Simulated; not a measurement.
# What r²SCAN and CCSD(T) cost for C5H12B2

C5H12B2 (SMILES B1CBCCCC1) has 19 atoms, and is taken here as neutral and with spin multiplicity 1. A run at the CCSD(T)/def2-SVP level (158 basis functions) needed 43 s, on 4 threads of an Arm Neoverse V1. Every run below took under a minute.

Neighbour distances: C–C 1.53 to 1.54 Å, B–C 1.56 to 1.58 Å, C–H 1.10 to 1.11 Å, B–H 1.21 to 1.22 Å. Single points, run with an electronic-structure code. Each one ran with 4 threads of an Arm Neoverse V1.
- MP2 (def2-TZVPP, 385 functions; 7 frozen orbitals): 13 s; energy −246.83663 hartree, correlation energy −1.05905 hartree
- CCSD(T) (def2-SVP, 158 functions; 7 frozen orbitals): 43 s; energy −246.50475 hartree, correlation energy −0.98702 hartree

No cost ratio is given, since the runs differ in settings.

Another geometry was used too. Neighbour distances: C–C 1.53 to 1.54 Å, B–C 1.57 to 1.58 Å, C–H 1.09 to 1.10 Å, B–H 1.17 Å. Single point, computed with an electronic-structure code. Settings: def2-SVP (158 functions); no search from other starts. r²SCAN-D4 took 2.2 s on 4 threads of an Arm Neoverse V1. Result: energy −247.10649 hartree.

The CCSD(T)/def2-SVP run was launched with `dft run input.yaml --threads 4 --pin off --max-ram 7830MiB --events-out events.jsonl --progress --plain --runs-dir runs`.

Times are wall-clock times, each measured once on a host shared with other jobs, which makes it rough. The program was a development build of December 2026, and later builds may differ in speed. Unless noted, its times include a search for a lower state from other starts. The results hold for the settings shown, and need not be converged.
